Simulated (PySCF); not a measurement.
# C6H8FP3: results and run times by method

C6H8FP3 (SMILES CCc1pc(C)pc(F)p1) has 18 atoms, and is taken here as neutral and with spin multiplicity 1. An NMR calculation at the B3LYP/pcSseg-1 level (231 basis functions) needed 48 s in PySCF, on 1 thread of an Arm Neoverse V1. Every run below took under a minute.

Neighbour distances: C–P 1.74 Å, C–F 1.35 Å, C–C 1.51 to 1.53 Å, C–H 1.10 Å. NMR calculations, run with PySCF 2.14.0 (with in-house routines). Settings: pcSseg-1 (231 functions); density fitting. Each one ran with 1 thread of an Arm Neoverse V1.

| Method | Mean C shielding (ppm) | Mean H shielding (ppm) | HOMO–LUMO gap (eV) | Wall time | Notes |
| --- | --- | --- | --- | --- | --- |
| B3LYP | 45.2 | 28.78 | 4.34 | 48 s |  |
| PBE0 | 52.1 | 28.52 | 4.70 | 50 s | continuum solvent, methanol |

No ratio is drawn from the two times, since the runs differ in settings.

Each time is the wall time of a single run on a host shared with other jobs, which makes it rough. Results belong to these settings; their convergence is not shown here.
